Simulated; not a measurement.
The cost of calculations on CuBHSO2F

CuBHSO2F has 7 atoms, and is taken here as neutral and with spin multiplicity 1. A run at the r²SCAN-D4/def2-SVP level (110 basis functions) took 2.5 s, on 2 threads of an Arm Neoverse V2. Every run below took under ten seconds.

Neighbour distances include: Cu–O 1.83 to 2.14 Å, Cu–B 2.37 Å, S–O 1.70 Å, B–F 1.33 Å. Single points, run with an electronic-structure code. Each one ran with 2 threads of an Arm Neoverse V2.

Method     Basis                     Energy (hartree)  Wall time  Notes
r²SCAN-D4  def2-SVP (110 functions)  −2313.82959       2.5 s      no search from other starts
HF         STO-3G (48 functions)     −2284.36179       1.9 s

No cost ratio is given, since the runs differ in settings.

The r²SCAN-D4/def2-SVP run was launched with:
    dft run input.yaml --threads 2 --pin off --max-ram 4350MiB --events-out events.jsonl --progress --plain --runs-dir runs

Each time is the wall time of a single run on a shared host, where other jobs can slow it. The program was a development build of December 2026, and later builds may differ in speed. Unless noted, its times include a search for a lower state from other starts. The results hold for the settings shown, and need not be converged.
